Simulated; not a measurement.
# What PBE and CCSD(T) cost for MgAl2

MgAl2 has 3 atoms, and is taken here with a charge of −1 and with spin multiplicity 4, which need not be its ground state. A run at the CCSD(T)/def2-TZVPPD level (131 basis functions) took 12 s, on 4 threads of an Arm Neoverse N1, building on an earlier run.

Neighbour distances: Al–Al 2.54 Å, Mg–Al 3.10 Å. Single points, run with an electronic-structure code. Settings: unrestricted; no search from other starts; started from an earlier run. Each one ran with 4 threads of an Arm Neoverse N1.

| Method | Basis | Energy (hartree) | Correlation energy (hartree) | Wall time | Notes |
| --- | --- | --- | --- | --- | --- |
| PBE-D4 | def2-TZVPD (121 functions) | −684.55144 | – | 2.4 s |  |
| r²SCAN-D4 | def2-TZVPD (121 functions) | −684.84999 | – | 6.0 s |  |
| HF | def2-TZVPD (121 functions) | −683.42614 | – | 2.5 s |  |
| BHLYP-D4 | def2-TZVPD (121 functions) | −684.92732 | – | 3.0 s |  |
| HSE06-D4 | def2-TZVPD (121 functions) | −684.58997 | – | 3.0 s |  |
| r²SCANh-D4 | def2-TZVPD (121 functions) | −684.84375 | – | 6.5 s |  |
| MP2 | def2-TZVPD (121 functions) | −683.74305 | −0.31690 | 1.9 s | 11 frozen orbitals |
| RPA@PBE | def2-TZVPD (121 functions) | −683.96273 | −0.56518 | 2.7 s | 11 frozen orbitals |
| CCSD(T) | def2-TZVPPD (131 functions) | −683.79255 | −0.36636 | 12 s | 11 frozen orbitals |

No ratio to PBE-D4/def2-TZVPD is drawn for the higher levels, because of different settings or a start from an earlier run. The highest filled level lies above zero in at least one run, where the extra charge is then held only by the finite basis.

The CCSD(T)/def2-TZVPPD run was launched with `dft run in.yaml --threads 4 --pin off --events-out ev --progress --plain --max-ram 3916MiB`.

Each time is the wall time of a single run on a host shared with other jobs, which makes it rough. The program was a development build of December 2026, and later builds may differ in speed. Results belong to these settings; their convergence is not shown here.
